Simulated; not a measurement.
The cost of calculations on SiN2Se

SiN2Se (SMILES n12n3[si-]1[se+]23) has 4 atoms, and is taken here as neutral and with spin multiplicity 1. A run at the r²SCAN-D4/def2-SVP level (78 basis functions) finished in 1.4 s, on 1 thread of an Intel Xeon Platinum 8488C (Sapphire Rapids). Every run below took under ten seconds.

Neighbour distances: Si–Se 2.41 Å, N–Se 1.85 Å, Si–N 1.82 Å, N–N 1.39 Å. Single points, computed with an electronic-structure code. Each one ran with 1 thread of an Intel Xeon Platinum 8488C (Sapphire Rapids).

Method     Basis                    Energy (hartree)  Wall time  Notes
r²SCAN-D4  def2-SVP (78 functions)  −2799.86992       1.4 s      no search from other starts
HF         STO-3G (37 functions)    −2766.53266       0.24 s

No ratio is drawn from the two times, since the runs differ in settings.

The r²SCAN-D4/def2-SVP run was launched with:
    dft run input.yaml --threads 1 --pin off --max-ram 2610MiB --events-out events.jsonl --progress --plain --runs-dir runs

Times are wall-clock times, each measured once on a host shared with other jobs, which makes it rough. The times of the program are those of a development build of December 2026. Unless noted, its times include a search for a lower state from other starts. The results hold for the settings shown, and need not be converged.
